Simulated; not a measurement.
# What PBE and r²SCAN cost for Mg3Zn2S5

The system is a crystal of composition Mg3Zn2S5. A run at the r²SCAN level (10 atoms, 8×8×8 k mesh) took 7.0 min, on 4 threads of an Intel Xeon at 2.5 GHz (Skylake/Cascade Lake). Every run below took under ten minutes.

Cell: 10 atoms, space group I-4m2, edges of 14.329 Å, angles of 164.2°, 164.2° and 22.5°, 21.90 Å³ per atom. Single points, computed with an electronic-structure code. Settings: an 8×8×8 k mesh; no spin polarisation. Each one ran with 4 threads of an Intel Xeon at 2.5 GHz (Skylake/Cascade Lake).
- PBE (plane waves to 420 eV with PAW; started from an earlier run; also analysis of states): 42 s; gap 2.63 eV
- r²SCAN (plane waves to 500 eV with PAW; also forces, stress, bands on a path, DOS, Bader charges, populations and fields on a grid): 7.0 min; gap 3.21 eV, pressure −1.5 GPa, largest force 0.060 eV/Å

No ratio is drawn from the two times, since the runs differ in settings.

The r²SCAN run was launched with `dft run input.yaml --threads 4 --pin off --max-ram 8192MiB --backend cpu --events-out ev --progress --plain --runs-dir out`.

Times are wall-clock times, each measured once on a shared host, where other jobs can slow it. The times of the program are those of a development build of December 2026. Gaps are read on the k mesh, which can miss the band edges. Results belong to these settings; their convergence is not shown here.
